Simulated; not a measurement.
# Pd4O3 at 2 levels of theory: results, times and hardware

Pd4O3 has 7 atoms, and is taken here with a charge of +2 and with spin multiplicity 1. A run at the ωB97M-V/def2-SVPD level (205 basis functions) needed 2.5 min, on 4 threads of an Intel Xeon at 2.5 GHz. Every run below took under five minutes.

Neighbour distances: Pd–Pd 2.66 to 2.76 Å, Pd–O 1.90 to 1.95 Å. Single point with forces, run with an electronic-structure code. Settings: def2-SVP (166 functions); no search from other starts; core potential. B3LYP5 took 15 s on 4 threads of an Intel Xeon at 2.5 GHz. Result: energy −735.91725 hartree.

Another geometry was used too. Neighbour distances: Pd–Pd 2.73 to 3.34 Å, Pd–O 1.88 to 2.31 Å. The geometry need not be a minimum. Single point with forces, computed with an electronic-structure code. Settings: def2-SVPD (205 functions); no search from other starts; core potential. ωB97M-V took 2.5 min on 4 threads of an Intel Xeon at 2.5 GHz. Result: energy −735.62036 hartree.

The ωB97M-V/def2-SVPD run was launched with `dft run in.yaml --threads 4 --pin off --events-out ev --progress --plain --max-ram 4787MiB`.

Times are wall-clock times, each measured once on a shared host, where other jobs can slow it. The program was a development build of December 2026, and later builds may differ in speed. Results belong to these settings; their convergence is not shown here.
